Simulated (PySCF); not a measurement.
# How long does ωB97X take for LaHO2?

LaHO2 has 4 atoms, and is taken here with a charge of −1 and with spin multiplicity 1. A run at the ωB97X level (64 basis functions) took 2.1 s in PySCF, on 2 threads of an Arm Neoverse V2, building on an earlier run. Every run below took under ten seconds.

Neighbour distances: La–O 2.07 to 2.39 Å, O–H 0.96 Å. Single points with forces, run with PySCF 2.14.0. Settings: La lcecp-0-SVP with ECP47, O def2-SVP, H def2-SVP (64 functions); density fitting; one f electron in the core, outside the multiplicity; started from an earlier run. Hardware for each run: 2 threads of an Arm Neoverse V2.

| Method | Energy (hartree) | HOMO–LUMO gap (eV) | Wall time |
| --- | --- | --- | --- |
| HF | −175.86550 | 6.04 | 0.90 s |
| ωB97X | −176.99558 | 5.40 | 2.1 s |

No ratio is drawn from the two times, because of a start from an earlier run.

The ωB97X run was launched with `OMP_NUM_THREADS=2 python run.py`.

Times are wall-clock times, each measured once on a shared host, where other jobs can slow it. Results belong to these settings; their convergence is not shown here.
